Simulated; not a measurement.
# The cost of calculations on AlSi2HO

AlSi2HO has 5 atoms, and is taken here as neutral and with spin multiplicity 1. A run at the CCSD(T)/def2-TZVP level (148 basis functions) finished in 21 s, on 1 thread of an Intel Xeon 6975P-C (Granite Rapids). Every run below took under a minute.

Neighbour distances include: Si–Si 2.33 Å, Al–Si 2.51 to 2.88 Å, Si–O 1.63 Å, Al–O 1.71 Å. Single points, run with an electronic-structure code. Hardware for each run: 1 thread of an Intel Xeon 6975P-C (Granite Rapids).
- r²SCAN-D4 (def2-SVP, 73 functions; no search from other starts): 1.4 s; energy −896.71618 hartree, HOMO–LUMO gap 0.12 eV
- HF (STO-3G, 33 functions): 0.30 s; energy −884.42509 hartree

No ratio is drawn from the two times, since the runs differ in settings.

Another geometry was used too. Neighbour distances include: Si–Si 2.36 Å, Al–Si 2.34 to 2.78 Å, Si–O 1.72 Å, Al–O 1.81 Å. Single point, computed with an electronic-structure code. Settings: def2-TZVP (148 functions). CCSD(T) (16 frozen orbitals) took 21 s on 1 thread of an Intel Xeon 6975P-C (Granite Rapids). Result: energy −895.81151 hartree, correlation energy −0.56613 hartree.

The CCSD(T)/def2-TZVP run was launched with `dft run input.yaml --threads 1 --pin off --max-ram 2610MiB --events-out events.jsonl --progress --plain --runs-dir runs`.

Times are wall-clock times, each measured once on a shared host, where other jobs can slow it. The program was a development build of December 2026, and later builds may differ in speed. Unless noted, its times include a search for a lower state from other starts. Results belong to these settings; their convergence is not shown here.
